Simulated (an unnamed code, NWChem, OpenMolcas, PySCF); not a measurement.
# How long does CCSD(T) take for C2H6Si?

C2H6Si has 9 atoms, and is taken here as neutral and with spin multiplicity 1. A run at the CCSD(T)/def2-TZVPP level (188 basis functions) finished in 18 s in the unnamed code, on 4 threads of an Arm Neoverse V1, building on an earlier run.

Neighbour distances: Si–C 1.87 Å, C–C 1.34 Å, Si–H 1.50 Å, C–H 1.09 to 1.10 Å. Single points, computed with the unnamed code. Settings: no search from other starts. Each one ran with 4 threads of an Arm Neoverse V1.

| Method | Basis | Energy (hartree) | Correlation energy (hartree) | HOMO–LUMO gap (eV) | Wall time | Notes |
| --- | --- | --- | --- | --- | --- | --- |
| LDA | def2-TZVP (135 functions) | −367.37631 | – | 5.25 | 0.50 s | started from an earlier run |
| PBE-D4 | def2-TZVP (135 functions) | −369.05242 | – | 5.31 | 0.80 s | started from an earlier run |
| r²SCAN-D4 | def2-TZVP (135 functions) | −369.23672 | – | 5.74 | 1.6 s | started from an earlier run |
| HF | 6-31G (43 functions) | −368.03384 | – | 14.04 | 0.15 s |  |
| CAM-B3LYP-D4 | def2-TZVP (135 functions) | −369.27899 | – | 9.94 | 1.1 s | started from an earlier run |
| HSE06-D4 | def2-TZVP (135 functions) | −369.08222 | – | 6.66 | 1.1 s | started from an earlier run |
| PBE0-D4 | def2-TZVP (135 functions) | −369.09442 | – | 7.44 | 1.1 s | started from an earlier run |
| MP2 | def2-TZVP (135 functions) | −368.61145 | −0.43878 | – | 0.65 s | 7 frozen orbitals; started from an earlier run |
| RPA@PBE | def2-TZVP (135 functions) | −368.92255 | −0.78559 | – | 1.5 s | 7 frozen orbitals; started from an earlier run |
| CCSD(T) | def2-TZVPP (188 functions) | −368.69404 | −0.51987 | – | 18 s | 7 frozen orbitals; started from an earlier run |

No ratio to PBE-D4/def2-TZVP is drawn for the higher levels, because of different settings or a start from an earlier run.

Another geometry was used too. Neighbour distances: Si–C 1.86 Å, C–C 1.33 Å, Si–H 1.49 Å, C–H 1.09 Å. Single points, run with OpenMolcas 26.06. Settings: 6-311+G** (110 functions). Hardware for each run: 1 thread of an Intel Xeon 6975P-C (Granite Rapids).

| Method | Energy (hartree) | Correlation energy (hartree) | HOMO–LUMO gap (eV) | Dipole (D) | Notes |
| --- | --- | --- | --- | --- | --- |
| PBE | −369.03600 | – | 5.39 | 0.68 | also forces |
| r²SCAN | −369.22342 | – | 5.83 | 0.69 | also forces |
| HF | −368.15901 | – | 12.01 | 0.73 | also forces |
| B3LYP | −369.33707 | – | 7.05 | 0.67 | also forces |
| B2PLYP | −369.08604 | – | – | – | 7 frozen orbitals |
| MP2 | −368.55088 | −0.39187 | – | – | 7 frozen orbitals |
| CCSD(T) | −368.61166 | −0.45265 | – | – | 7 frozen orbitals; Cholesky decomposition |

The geometry is the same as just above. Single points, run with PySCF 2.14.0.

| Method | Basis | Energy (hartree) | Correlation energy (hartree) | HOMO–LUMO gap (eV) | Dipole (D) | Hardware | Notes |
| --- | --- | --- | --- | --- | --- | --- | --- |
| PBE | 6-311+G** (110 functions) | −369.03600 | – | 5.39 | 0.68 | 1 thread, Arm Neoverse V1 |  |
| r²SCAN | 6-311+G** (110 functions) | −369.22342 | – | 5.83 | 0.69 | 1 thread, Arm Neoverse V1 |  |
| B3LYP | 6-311+G** (110 functions) | −369.33707 | – | 7.05 | 0.67 | 1 thread, Arm Neoverse V1 |  |
| MP2 | def2-TZVP (135 functions) | −368.61175 | −0.43805 | – | – | 1 thread, Intel Xeon at 2.5 GHz (Skylake/Cascade Lake) | 7 frozen orbitals; also forces |
| CCSD(T) | 6-311+G** (110 functions) | −368.61166 | −0.45265 | – | – | 1 thread, Arm Neoverse V1 | 7 frozen orbitals |

The geometry is the same as just above. Single points, run with NWChem 7.3.0. Settings: 6-311+G** (110 functions). Each one ran with 1 thread of an Intel Xeon Platinum 8259CL (Cascade Lake).

| Method | Energy (hartree) | Correlation energy (hartree) | HOMO–LUMO gap (eV) | Dipole (D) | Notes |
| --- | --- | --- | --- | --- | --- |
| PBE | −369.03600 | – | 5.39 | 0.68 | also forces |
| HF | −368.15901 | – | 12.01 | 0.73 | also forces |
| B3LYP | −369.33707 | – | 7.05 | 0.67 | also forces |
| MP2 | −368.55088 | −0.39187 | – | – | 7 frozen orbitals; also forces |
| CCSD(T) | −368.61166 | −0.45265 | – | – | 7 frozen orbitals |

MP2 gives 87 % of the correlation energy of CCSD(T).

The CCSD(T)/def2-TZVPP run was launched with `dft run in.yaml --threads 4 --pin off --events-out ev --progress --plain --max-ram 3916MiB`.

Each time is the wall time of a single run on a shared host, where other jobs can slow it. The unnamed code was a development build of December 2026, and later builds may differ in speed. The results hold for the settings shown, and need not be converged.
